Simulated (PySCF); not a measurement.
What WP04 and PBE0 cost for C9H9Cl

C9H9Cl (SMILES C=C(C)c1cccc(Cl)c1) has 19 atoms, and is taken here as neutral and with spin multiplicity 1. A run at the PBE0/def2-SVPD level (279 basis functions) took 69 s in PySCF, on 1 thread of an Intel Xeon at 2.5 GHz. Every run below took under five minutes.

Neighbour distances: C–Cl 1.73 Å, C–C 1.34 to 1.50 Å, C–H 1.09 to 1.10 Å. NMR calculation with field gradients, computed with PySCF 2.14.0 (with in-house routines). Settings: pcSseg-1 (222 functions); density fitting; continuum solvent, chloroform. WP04 took 1.7 min on 1 thread of an Intel Xeon at 2.5 GHz. Result: mean C shielding 47.8 ppm, mean H shielding 26.41 ppm, HOMO–LUMO gap 4.71 eV.

The geometry is the same as above. Single point, computed with PySCF 2.14.0 (with in-house routines). Settings: def2-SVPD (279 functions); density fitting; continuum solvent, chloroform. PBE0 took 69 s on 1 thread of an Intel Xeon at 2.5 GHz. Result: energy −807.62637 hartree, HOMO–LUMO gap 5.57 eV, dipole 2.07 D.

Each time is the wall time of a single run on a host shared with other jobs, which makes it rough. The results hold for the settings shown, and need not be converged.
